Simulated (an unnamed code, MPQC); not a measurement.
# The cost of calculations on C2H2P

C2H2P (SMILES C#C[PH-]) has 5 atoms, and is taken here with a charge of −1 and with spin multiplicity 1. A run at the MP2/3-21G level (35 basis functions) finished in 1.7 s in MPQC, on 1 thread of an Arm Neoverse V2, building on an earlier run. Every run below took under a minute.

Neighbour distances: C–P 1.73 Å, C–C 1.21 Å, P–H 1.38 Å, C–H 1.05 Å. Single points, run with the unnamed code. Settings: STO-3G (21 functions). Each one ran with 1 thread of an Arm Neoverse V1.

| Method | Energy (hartree) | Correlation energy (hartree) | Wall time | Notes |
| --- | --- | --- | --- | --- |
| PBE | −413.43657 | – | 1.1 s |  |
| SVWN5 | −411.69090 | – | 0.77 s |  |
| r²SCAN | −413.64859 | – | 2.6 s |  |
| HF | −412.59556 | – | 0.12 s |  |
| B3LYP | −413.70889 | – | 1.2 s |  |
| HSE06 | −413.48338 | – | 1.4 s |  |
| PBE0 | −413.49484 | – | 1.1 s |  |
| B2PLYP | −413.42249 | – | 1.6 s | 7 frozen orbitals |
| MP2 | −412.76402 | −0.16845 | 0.14 s | 7 frozen orbitals |
| RPA@PBE | −412.85726 | −0.27875 | 1.6 s | 7 frozen orbitals |
| CCSD(T) | −412.78810 | −0.19254 | 0.20 s | 7 frozen orbitals |
| CCSDT | −412.78853 | −0.19297 | 0.42 s | 7 frozen orbitals |
| CCSDT(Q) | −412.78989 | −0.19432 | 0.48 s | 7 frozen orbitals |
| CCSDTQ | −412.78984 | −0.19428 | 8.7 s | 7 frozen orbitals |
| full CI | −412.78993 | – | 59 s | 7 frozen orbitals |

With matching settings and hardware, B2PLYP took about 1.4 times as long as PBE, RPA@PBE about 1.4 times and full CI about 53 times. No ratio to PBE is drawn for some of the others, because of different settings or a very short run. CCSDTQ lies 1.74 millihartree below CCSD(T).

The geometry is the same as above. Single points, run with MPQC 2.3.1. Settings: started from an earlier run.

| Method | Basis | Energy (hartree) | Correlation energy (hartree) | HOMO–LUMO gap (eV) | Wall time | Hardware | Notes |
| --- | --- | --- | --- | --- | --- | --- | --- |
| PBE | 6-31G** (56 functions) | −418.40826 | – | 3.67 | 21 s | 1 thread, Arm Neoverse V2 | also forces |
| BHLYP | pcseg-1 (56 functions) | −418.61786 | – | 6.91 | 5.4 s | 1 thread, Intel Xeon Platinum 8581C (Emerald Rapids) |  |
| MP2 | 3-21G (35 functions) | −415.61863 | −0.23243 | – | 1.7 s | 1 thread, Arm Neoverse V2 | 7 frozen orbitals; also forces |

No ratio to PBE/6-31G** is drawn for BHLYP/pcseg-1 or MP2/3-21G, since the runs differ in hardware or settings. The highest filled level lies above zero in at least one run, where the extra charge is then held only by the finite basis.

The MP2/3-21G run was launched with `mpqc run.in > run.out`.

Times are wall-clock times, each measured once on a shared host, where other jobs can slow it. The unnamed code was a development build of December 2026, and later builds may differ in speed. Unless noted, its times include a search for a lower state from other starts. Results belong to these settings; their convergence is not shown here.
